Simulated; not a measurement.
# What r²SCAN and CCSD(T) cost for C2H5F3GeO

C2H5F3GeO (SMILES OC[CH2][Ge]([F])([F])[F]) has 12 atoms, and is taken here as neutral and with spin multiplicity 1. A run at the CCSD(T)/def2-SVP level (141 basis functions) finished in 71 s, on 2 threads of an Intel Xeon Platinum 8375C (Ice Lake). Every run below took under five minutes.

Neighbour distances include: Ge–F 1.72 to 1.74 Å, Ge–C 1.92 Å, C–O 1.40 Å, C–C 1.53 Å. Single points, run with an electronic-structure code. Each run used 2 threads of an Intel Xeon Platinum 8375C (Ice Lake).

| Method | Basis | Energy (hartree) | Correlation energy (hartree) | Wall time | Notes |
| --- | --- | --- | --- | --- | --- |
| MP2 | def2-TZVPP (304 functions) | −2529.10666 | −1.58194 | 13 s | 15 frozen orbitals |
| CCSD(T) | def2-SVP (141 functions) | −2527.99311 | −1.30410 | 71 s | 15 frozen orbitals |

No cost ratio is given, since the runs differ in settings.

Another geometry was used too. Neighbour distances include: Ge–F 1.73 to 1.74 Å, Ge–C 2.00 Å, C–O 1.40 Å, C–C 1.53 Å. Single point, run with an electronic-structure code. Settings: def2-SVP (141 functions); no search from other starts. r²SCAN-D4 took 2.4 s on 2 threads of an Intel Xeon Platinum 8375C (Ice Lake). Result: energy −2530.26320 hartree, HOMO–LUMO gap 6.03 eV.

The CCSD(T)/def2-SVP run was launched with `dft run input.yaml --threads 2 --pin off --max-ram 6090MiB --events-out events.jsonl --progress --plain --runs-dir runs`.

Each time is the wall time of a single run on a host shared with other jobs, which makes it rough. The times of the program are those of a development build of December 2026. Unless noted, its times include a search for a lower state from other starts. Results belong to these settings; their convergence is not shown here.
